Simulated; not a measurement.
# How long does RPA@PBE take for Re7?

Re7 has 7 atoms, and is taken here with a charge of −1 and with spin multiplicity 1. A run at the RPA@PBE/def2-TZVPD level (301 basis functions) took 2.5 min, on 4 threads of an Arm Neoverse V2, building on an earlier run. Every run below took under five minutes.

Neighbour distances: Re–Re 2.34 to 3.72 Å. Single points, computed with an electronic-structure code. Settings: def2-TZVPD (301 functions); no search from other starts; core potential; started from an earlier run. Each run used 4 threads of an Arm Neoverse V2.

| Method | Energy (hartree) | Correlation energy (hartree) | HOMO–LUMO gap (eV) | Wall time | Notes |
| --- | --- | --- | --- | --- | --- |
| PBE-D4 | −548.57967 | – | 0.17 | 15 s | also forces |
| B97M-V | −547.98969 | – | 0.09 | 68 s |  |
| r²SCAN-D4 | −548.40633 | – | 0.25 | 29 s |  |
| B3LYP-D4 | −548.24862 | – | 0.97 | 28 s |  |
| HSE06-D4 | −548.00325 | – | 0.54 | 21 s |  |
| PBE0-D4 | −547.99341 | – | 1.22 | 24 s |  |
| MP2 | −546.11817 | −4.13555 | – | 2.5 min | no frozen orbitals |
| RPA@PBE | −546.31243 | −4.52895 | – | 2.5 min | no frozen orbitals |

No ratio to PBE-D4 is drawn for the higher levels, since the runs differ in settings.

The RPA@PBE run was launched with `dft run in.yaml --threads 4 --pin off --events-out ev --progress --plain --max-ram 4787MiB`.

Times are wall-clock times, each measured once on a host shared with other jobs, which makes it rough. The times of the program are those of a development build of December 2026. The results hold for the settings shown, and need not be converged.
